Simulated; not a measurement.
# SiHClF2 at 12 levels of theory: results, times and hardware

SiHClF2 has 5 atoms, and is taken here as neutral and with spin multiplicity 1. A run at the CCSD(T)/def2-TZVPP level (160 basis functions) needed 13 s, on 2 threads of an Intel Xeon 6975P-C (Granite Rapids). Every run below took under a minute.

Neighbour distances: Si–Cl 2.48 Å, Si–F 1.58 Å, Cl–H 1.59 Å, Si–H 1.63 Å. The geometry comes from a search for a transition state. Single points, run with an electronic-structure code. Each run used 2 threads of an Intel Xeon 6975P-C (Granite Rapids).

| Method | Basis | Energy (hartree) | Correlation energy (hartree) | HOMO–LUMO gap (eV) | Wall time | Notes |
| --- | --- | --- | --- | --- | --- | --- |
| LDA | def2-TZVPP (160 functions) | −946.26927 | – | – | 0.70 s |  |
| PBE-D4 | def2-TZVPP (160 functions) | −949.65518 | – | – | 1.0 s |  |
| B97M-V | def2-TZVPP (160 functions) | −949.90310 | – | – | 2.9 s |  |
| r²SCAN-D4 | def2-TZVPP (160 functions) | −950.03555 | – | – | 1.9 s |  |
| HF | STO-3G (29 functions) | −936.77707 | – | – | 0.10 s |  |
| B3LYP-D4 | def2-TZVPP (160 functions) | −950.21063 | – | – | 1.2 s |  |
| PBE0-D4 | def2-TZVPP (160 functions) | −949.70654 | – | 5.43 | 1.5 s |  |
| ωB97M-V | def2-TZVPP (160 functions) | −950.07733 | – | – | 3.8 s |  |
| B2PLYP | def2-TZVPP (160 functions) | −949.81546 | – | – | 2.7 s | 12 frozen orbitals |
| MP2 | def2-QZVPP (284 functions) | −948.99273 | −0.90505 | – | 8.5 s | 12 frozen orbitals |
| RPA@PBE | def2-TZVPP (160 functions) | −949.27811 | −1.28116 | – | 2.6 s | 12 frozen orbitals |
| CCSD(T) | def2-TZVPP (160 functions) | −948.93348 | −0.87833 | – | 13 s | 12 frozen orbitals |

With matching settings and hardware, B2PLYP/def2-TZVPP took about 2.7 times as long as PBE-D4/def2-TZVPP, RPA@PBE/def2-TZVPP about 2.6 times and CCSD(T)/def2-TZVPP about 13 times. No ratio to PBE-D4/def2-TZVPP is drawn for MP2/def2-QZVPP, since the runs differ in settings.

The CCSD(T)/def2-TZVPP run was launched with `dft run in.yaml --threads 2 --pin off --events-out ev --progress --plain --max-ram 4352MiB`.

Each time is the wall time of a single run on a host shared with other jobs, which makes it rough. The times of the program are those of a development build of December 2026. Unless noted, its times include a search for a lower state from other starts. Results belong to these settings; their convergence is not shown here.
